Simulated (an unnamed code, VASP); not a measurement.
# The cost of calculations on KScBr4

The system is a crystal of composition KScBr4. A relaxation of cell and atoms at the r²SCAN+rVV10 level (6 atoms, 4×4×6 k mesh) needed 96 min in VASP, with 1 MPI rank on an Intel Xeon.

Starting cell: 6 atoms, space group Cmmm, edges of 7.165, 7.165 and 4.034 Å, angles of 90°, 90° and 91.9°, 34.50 Å³ per atom. Relaxation of cell and atoms, run with VASP 6.6.1. Settings: plane waves to 550 eV with PAW (Br, K_sv, Sc_sv); a 4×4×6 k mesh; no spin polarisation. r²SCAN+rVV10 took 96 min with 1 MPI rank on an Intel Xeon. Result: relaxed volume 34.17 Å³/atom, gap 2.76 eV.

The time of r²SCAN+rVV10 includes a first relaxation with PBE, which took 26 min.

Starting cell: 6 atoms, space group P1, edges of 7.105, 7.123 and 4.025 Å, angles of 90.4°, 90.8° and 92.2°, 33.92 Å³ per atom. Relaxation of cell and atoms, computed with the unnamed code. Settings: plane waves to 420 eV with PAW; a 4×4×4 k mesh; no spin polarisation; PBEsol. Result: relaxed volume 34.57 Å³/atom, gap 2.39 eV.

Each step of the r²SCAN+rVV10 run was launched with `mpirun -np 1 vasp_std > vasp.out`.

Times are wall-clock times, each measured once on a host shared with other jobs, which makes it rough. Gaps are read on the k mesh, which can miss the band edges. Results belong to these settings; their convergence is not shown here.
